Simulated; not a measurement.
# What r²SCAN and CCSD(T) cost for MoH3O4F

MoH3O4F has 9 atoms, and is taken here as neutral and with spin multiplicity 1. A run at the CCSD(T)/def2-SVP level (116 basis functions) finished in 26 s, on 2 threads of an Intel Xeon Platinum 8488C (Sapphire Rapids).

Neighbour distances include: Mo–F 1.88 Å, Mo–O 1.65 to 2.43 Å, O–O 1.42 Å, Mo–H 1.68 Å. Single points, run with an electronic-structure code. Settings: core potential. Each run used 2 threads of an Intel Xeon Platinum 8488C (Sapphire Rapids).
- MP2 (def2-TZVPP, 253 functions; 5 frozen orbitals): 7.2 s; energy −470.12488 hartree, correlation energy −1.83565 hartree
- CCSD(T) (def2-SVP, 116 functions; 5 frozen orbitals): 26 s; energy −469.15686 hartree, correlation energy −1.41739 hartree

No ratio is drawn from the two times, since the runs differ in settings.

Another geometry was used too. Neighbour distances include: Mo–F 1.83 Å, Mo–O 1.63 to 2.21 Å, O–O 1.40 Å, Mo–H 1.60 Å. Single point, run with an electronic-structure code. Settings: def2-SVP (116 functions); no search from other starts; core potential. r²SCAN-D4 took 1.9 s on 2 threads of an Intel Xeon Platinum 8488C (Sapphire Rapids). Result: energy −470.30622 hartree, HOMO–LUMO gap 3.32 eV.

The CCSD(T)/def2-SVP run was launched with `dft run input.yaml --threads 2 --pin off --max-ram 5220MiB --events-out events.jsonl --progress --plain --runs-dir runs`.

Times are wall-clock times, each measured once on a shared host, where other jobs can slow it. The program was a development build of December 2026, and later builds may differ in speed. Unless noted, its times include a search for a lower state from other starts. The results hold for the settings shown, and need not be converged.
